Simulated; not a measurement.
# What r²SCAN and CCSD(T) cost for C6H5ClF

C6H5ClF (SMILES FC1=CC=CC(Cl)[CH+]1) has 13 atoms, and is taken here with a charge of +1 and with spin multiplicity 1. A run at the CCSD(T)/def2-SVP level (141 basis functions) took 31 s, on 4 threads of an Arm Neoverse V1. Every run below took under a minute.

Neighbour distances: C–Cl 1.77 Å, C–F 1.32 Å, C–C 1.39 to 1.47 Å, C–H 1.10 to 1.15 Å. Single points, computed with an electronic-structure code. Each run used 4 threads of an Arm Neoverse V1.

| Method | Basis | Energy (hartree) | Correlation energy (hartree) | Wall time | Notes |
| --- | --- | --- | --- | --- | --- |
| MP2 | def2-TZVPP (329 functions) | −790.22798 | −1.35492 | 10 s | 12 frozen orbitals |
| CCSD(T) | def2-SVP (141 functions) | −789.50988 | −1.17686 | 31 s | 12 frozen orbitals |

No cost ratio is given, since the runs differ in settings.

Another geometry was used too. Neighbour distances: C–Cl 1.81 Å, C–F 1.32 Å, C–C 1.37 to 1.46 Å, C–H 1.08 to 1.12 Å. Single point, run with an electronic-structure code. Settings: def2-SVP (141 functions); no search from other starts. r²SCAN-D4 took 2.3 s on 4 threads of an Arm Neoverse V1. Result: energy −790.75294 hartree.

The CCSD(T)/def2-SVP run was launched with `dft run input.yaml --threads 4 --pin off --max-ram 7830MiB --events-out events.jsonl --progress --plain --runs-dir runs`.

Times are wall-clock times, each measured once on a shared host, where other jobs can slow it. The program was a development build of December 2026, and later builds may differ in speed. Unless noted, its times include a search for a lower state from other starts. Results belong to these settings; their convergence is not shown here.
